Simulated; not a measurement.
# The cost of calculations on CH6BKSi

CH6BKSi (SMILES C[BH2-][SiH+][K]) has 10 atoms, and is taken here as neutral and with spin multiplicity 1. A run at the r²SCAN-D4/def2-SVP level (100 basis functions) took 2.1 s, on 2 threads of an Arm Neoverse V2. Every run below took under ten seconds.

Neighbour distances include: K–Si 3.15 Å, B–Si 1.97 Å, B–C 1.65 Å, Si–H 1.51 Å. Single points, computed with an electronic-structure code. Each run used 2 threads of an Arm Neoverse V2.
- r²SCAN-D4 (def2-SVP, 100 functions; no search from other starts): 2.1 s; energy −955.59142 hartree
- HF (STO-3G, 38 functions): 0.14 s; energy −943.90174 hartree

No cost ratio is given, since the runs differ in settings.

The r²SCAN-D4/def2-SVP run was launched with `dft run input.yaml --threads 2 --pin off --max-ram 4350MiB --events-out events.jsonl --progress --plain --runs-dir runs`.

Each time is the wall time of a single run on a shared host, where other jobs can slow it. The program was a development build of December 2026, and later builds may differ in speed. Unless noted, its times include a search for a lower state from other starts. The results hold for the settings shown, and need not be converged.
